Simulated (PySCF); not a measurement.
# Timings for C4H3F3: KT3, B3LYP and more

C4H3F3 (SMILES C=CC(F)=C(F)F) has 10 atoms, and is taken here as neutral and with spin multiplicity 1. An NMR calculation at the B3LYP/pcSseg-1 level (134 basis functions) took 8.4 s in PySCF, on 1 thread of an Arm Neoverse V1.

Neighbour distances: C–F 1.32 to 1.35 Å, C–C 1.33 to 1.45 Å, C–H 1.07 to 1.08 Å. NMR calculations, computed with PySCF 2.14.0 (with in-house routines). Settings: pcSseg-1 (134 functions); density fitting. Each run used 1 thread of an Arm Neoverse V1.

| Method | Mean C shielding (ppm) | Mean H shielding (ppm) | HOMO–LUMO gap (eV) | Wall time | Notes |
| --- | --- | --- | --- | --- | --- |
| KT3 | 55.6 | 26.07 | 3.94 | 18 s |  |
| B3LYP | 41.1 | 25.76 | 5.51 | 8.4 s | continuum solvent, chloroform; also field gradients |
| PBE0 | 47.6 | 25.68 | 5.90 | 11 s | also field gradients |

No ratio to KT3 is drawn for B3LYP or PBE0, since the runs differ in settings.

Times are wall-clock times, each measured once on a host shared with other jobs, which makes it rough. Results belong to these settings; their convergence is not shown here.
